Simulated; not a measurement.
# The cost of calculations on CH5GeS

CH5GeS (SMILES [CH3][GeH-][SH]) has 8 atoms, and is taken here with a charge of −1 and with spin multiplicity 1. A run at the CCSD(T)/def2-SVPD level (125 basis functions) needed 15 s, on 2 threads of an Arm Neoverse V1.

Neighbour distances include: Ge–S 2.42 Å, Ge–C 2.05 Å, Ge–H 1.61 Å, S–H 1.35 Å. Single points, computed with an electronic-structure code. Each one ran with 2 threads of an Arm Neoverse V1.
- PBE0 (def2-TZVPD, 182 functions; also forces): 5.4 s; energy −2515.94088 hartree, HOMO–LUMO gap 4.27 eV
- MP2 (def2-TZVPPD, 227 functions; 15 frozen orbitals): 4.8 s; energy −2514.37175 hartree, correlation energy −0.63547 hartree
- CCSD(T) (def2-SVPD, 125 functions; 15 frozen orbitals): 15 s; energy −2513.90130 hartree, correlation energy −0.60414 hartree

No ratio to PBE0/def2-TZVPD is drawn for MP2/def2-TZVPPD or CCSD(T)/def2-SVPD, since the runs differ in settings.

Another geometry was used too. Neighbour distances include: Ge–S 2.38 Å, Ge–C 2.07 Å, Ge–H 1.68 Å, S–H 1.33 Å. Single point, computed with an electronic-structure code. Settings: def2-SVPD (125 functions); no search from other starts. r²SCAN-D4 took 2.3 s on 2 threads of an Arm Neoverse V1. Result: energy −2515.89909 hartree.

The CCSD(T)/def2-SVPD run was launched with `dft run input.yaml --threads 2 --pin off --max-ram 4350MiB --events-out events.jsonl --progress --plain --runs-dir runs`.

Each time is the wall time of a single run on a shared host, where other jobs can slow it. The times of the program are those of a development build of December 2026. Unless noted, its times include a search for a lower state from other starts. Results belong to these settings; their convergence is not shown here.
